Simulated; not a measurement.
# SiNH4O2Cl at 3 levels of theory: results, times and hardware

SiNH4O2Cl (SMILES NO[SiH](O)Cl) has 9 atoms, and is taken here as neutral and with spin multiplicity 1. A run at the CCSD(T)/def2-SVP level (98 basis functions) finished in 6.6 s, on 2 threads of an Arm Neoverse V1. Every run below took under ten seconds.

Neighbour distances include: Si–Cl 2.07 Å, Si–O 1.64 to 1.67 Å, N–O 1.43 Å, Si–H 1.47 Å. Single points, run with an electronic-structure code. Each run used 2 threads of an Arm Neoverse V1.
- MP2 (def2-TZVPP, 233 functions; 13 frozen orbitals): 5.1 s; energy −956.14519 hartree, correlation energy −0.99705 hartree
- CCSD(T) (def2-SVP, 98 functions; 13 frozen orbitals): 6.6 s; energy −955.44018 hartree, correlation energy −0.82457 hartree

No ratio is drawn from the two times, since the runs differ in settings.

Another geometry was used too. Neighbour distances include: Si–Cl 2.01 Å, Si–O 1.62 Å, N–O 1.43 Å, Si–H 1.44 Å. Single point, computed with an electronic-structure code. Settings: def2-SVP (98 functions); no search from other starts. r²SCAN-D4 took 1.8 s on 2 threads of an Arm Neoverse V1. Result: energy −956.81157 hartree.

The CCSD(T)/def2-SVP run was launched with `dft run input.yaml --threads 2 --pin off --max-ram 4350MiB --events-out events.jsonl --progress --plain --runs-dir runs`.

Times are wall-clock times, each measured once on a host shared with other jobs, which makes it rough. The program was a development build of December 2026, and later builds may differ in speed. Unless noted, its times include a search for a lower state from other starts. The results hold for the settings shown, and need not be converged.
